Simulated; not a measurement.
What PBEsol and r²SCAN cost for MgPb32Te32

The system is a supercell of composition MgPb32Te32 with a charge of +2 per cell. A run at the r²SCAN level (65 atoms, 1×1×1 shifted k mesh) needed 6.6 s, on one NVIDIA GB200 GPU and 8 threads of an Arm Neoverse V2.

Cell: 65 atoms, edges of 12.880 Å, angles of 90°, 32.87 Å³ per atom. Single point with forces, populations and analysis of states, computed with an electronic-structure code. Settings: plane waves to 500 eV with PAW; a 1×1×1 shifted k mesh; no spin polarisation; symmetry off. r²SCAN took 6.6 s on one NVIDIA GB200 GPU and 8 threads of an Arm Neoverse V2. Result: gap 1.51 eV, largest force 0.075 eV/Å.

Starting cell: 65 atoms, edges of 12.880 Å, angles of 90°, 32.87 Å³ per atom. Its atoms' positions may differ from those above. Relaxation of the atoms, computed with an electronic-structure code. Further output: populations. Settings: plane waves to 420 eV with PAW; a 1×1×1 shifted k mesh; no spin polarisation; symmetry off. PBEsol took 14 s on one NVIDIA GB200 GPU and 8 threads of an Arm Neoverse V2. Result: gap 1.20 eV.

The r²SCAN run was launched with:
    dft run in.yaml --threads 8 --pin off --max-ram 118750MiB --runs-dir r --events-out ev --progress --plain --backend cuda --devices 0, --max-vram 170GiB

Each time is the wall time of a single run on a shared host, where other jobs can slow it. Other jobs may have used the GPU too. The program was a development build of December 2026, and later builds may differ in speed. Gaps lie between the cell's highest filled and lowest empty level on the k mesh. Results belong to these settings; their convergence is not shown here.
